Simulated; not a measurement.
# Timings for C3H2FMg: HF and r²SCAN

C3H2FMg (SMILES [CH-]=C=[CH][Mg][F]) has 7 atoms, and is taken here with a charge of −1 and with spin multiplicity 1. A run at the r²SCAN-D4/def2-SVPD level (120 basis functions) took 0.72 s, on 2 threads of an AMD EPYC 9B45 (Zen 5). Every run below took under ten seconds.

Neighbour distances: Mg–F 1.80 Å, Mg–C 2.05 Å, C–C 1.22 to 1.39 Å, C–H 1.05 to 1.11 Å. Single points, computed with an electronic-structure code. Each run used 2 threads of an AMD EPYC 9B45 (Zen 5).

| Method | Basis | Energy (hartree) | Wall time | Notes |
| --- | --- | --- | --- | --- |
| r²SCAN-D4 | def2-SVPD (120 functions) | −415.05147 | 0.72 s | no search from other starts |
| HF | STO-3G (31 functions) | −408.18952 | 0.08 s |  |

No ratio is drawn from the two times, since the runs differ in settings.

The r²SCAN-D4/def2-SVPD run was launched with `dft run input.yaml --threads 2 --pin off --max-ram 4350MiB --events-out events.jsonl --progress --plain --runs-dir runs`.

Times are wall-clock times, each measured once on a shared host, where other jobs can slow it. The times of the program are those of a development build of December 2026. Unless noted, its times include a search for a lower state from other starts. Results belong to these settings; their convergence is not shown here.
